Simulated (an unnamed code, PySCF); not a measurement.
C4H3Br at 4 levels of theory: results, times and hardware

C4H3Br (SMILES C#CC(=C)Br) has 8 atoms, and is taken here as neutral and with spin multiplicity 1. A run at the CCSD(T)/def2-SVP level (103 basis functions) took 23 s in the unnamed code, on 2 threads of an Intel Xeon at 2.5 GHz (Skylake/Cascade Lake).

Neighbour distances: C–Br 1.93 Å, C–C 1.21 to 1.42 Å, C–H 1.07 to 1.09 Å. Single points, run with the unnamed code. Each run used 2 threads of an Intel Xeon at 2.5 GHz (Skylake/Cascade Lake).

Method   Basis                       Energy (hartree)  Correlation energy (hartree)  Wall time  Notes
MP2      def2-TZVPP (214 functions)  −2726.48912       −0.89601                      16 s       13 frozen orbitals
CCSD(T)  def2-SVP (103 functions)    −2725.90596       −0.80096                      23 s       13 frozen orbitals

No ratio is drawn from the two times, since the runs differ in settings.

Another geometry was used too. Neighbour distances: C–Br 1.93 Å, C–C 1.20 to 1.41 Å, C–H 1.05 to 1.08 Å. Single point, computed with PySCF 2.14.0. Settings: ANO-RCC-VDZP (98 functions); sfX2C; B3LYP. Result: energy −2760.55853 hartree, HOMO–LUMO gap 5.65 eV, dipole 1.41 D.

Neighbour distances: C–Br 1.93 Å, C–C 1.20 to 1.41 Å, C–H 1.05 to 1.08 Å. Single point, run with the unnamed code. Settings: def2-SVP (103 functions); no search from other starts. r²SCAN-D4 took 3.3 s on 2 threads of an Intel Xeon at 2.5 GHz (Skylake/Cascade Lake). Result: energy −2727.75498 hartree, HOMO–LUMO gap 4.37 eV.

The CCSD(T)/def2-SVP run was launched with:
    dft run input.yaml --threads 2 --pin off --max-ram 5220MiB --events-out events.jsonl --progress --plain --runs-dir runs

Times are wall-clock times, each measured once on a host shared with other jobs, which makes it rough. The unnamed code was a development build of December 2026, and later builds may differ in speed. Unless noted, its times include a search for a lower state from other starts. Results belong to these settings; their convergence is not shown here.
